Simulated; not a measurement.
# Timings for CH2BIZn: HF and r²SCAN

CH2BIZn has 6 atoms, and is taken here as neutral and with spin multiplicity 1. A run at the r²SCAN-D4/def2-SVP level (95 basis functions) finished in 3.3 s, on 1 thread of an Arm Neoverse V1. Every run below took under ten seconds.

Neighbour distances include: B–I 2.08 Å, Zn–C 2.03 Å, Zn–B 2.33 Å, B–C 1.35 Å. Single points, computed with an electronic-structure code. Each run used 1 thread of an Arm Neoverse V1.
- r²SCAN-D4 (def2-SVP, 95 functions; no search from other starts; core potential): 3.3 s; energy −2140.96645 hartree
- HF (STO-3G, 57 functions): 8.7 s; energy −8670.75263 hartree

No ratio is drawn from the two times, since the runs differ in settings.

The r²SCAN-D4/def2-SVP run was launched with `dft run input.yaml --threads 1 --pin off --max-ram 2610MiB --events-out events.jsonl --progress --plain --runs-dir runs`.

Each time is the wall time of a single run on a host shared with other jobs, which makes it rough. The times of the program are those of a development build of December 2026. Unless noted, its times include a search for a lower state from other starts. The results hold for the settings shown, and need not be converged.
